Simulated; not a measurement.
# Ba7Zr8ZnO24: results and run times by method

The system is a supercell of composition Ba7Zr8ZnO24. A run at the HSE06 level (40 atoms, 1×1×1 shifted k mesh) finished in 77 s, on 8 threads of an Intel Xeon Platinum 8488C (Sapphire Rapids). Every run below took under five minutes.

Cell: 40 atoms, edges of 8.362 Å, angles of 90°, 14.62 Å³ per atom. Single points with forces, populations and analysis of states, run with an electronic-structure code. Settings: a 1×1×1 shifted k mesh; no spin polarisation; symmetry off. Each one ran with 8 threads of an Intel Xeon Platinum 8488C (Sapphire Rapids).
- r²SCAN (plane waves to 500 eV with PAW): 12 s; gap 4.16 eV, largest force 0.141 eV/Å
- HSE06 (plane waves to 420 eV with PAW): 77 s; gap 5.30 eV, largest force 0.175 eV/Å

No ratio is drawn from the two times, since the runs differ in settings.

The HSE06 run was launched with `dft run in.yaml --threads 8 --pin off --max-ram 15200MiB --runs-dir r --events-out ev --progress --plain`.

Each time is the wall time of a single run on a shared host, where other jobs can slow it. The program was a development build of December 2026, and later builds may differ in speed. Gaps lie between the cell's highest filled and lowest empty level on the k mesh. The 1×1×1 mesh is coarse, and a denser one would cost more. Results belong to these settings; their convergence is not shown here.
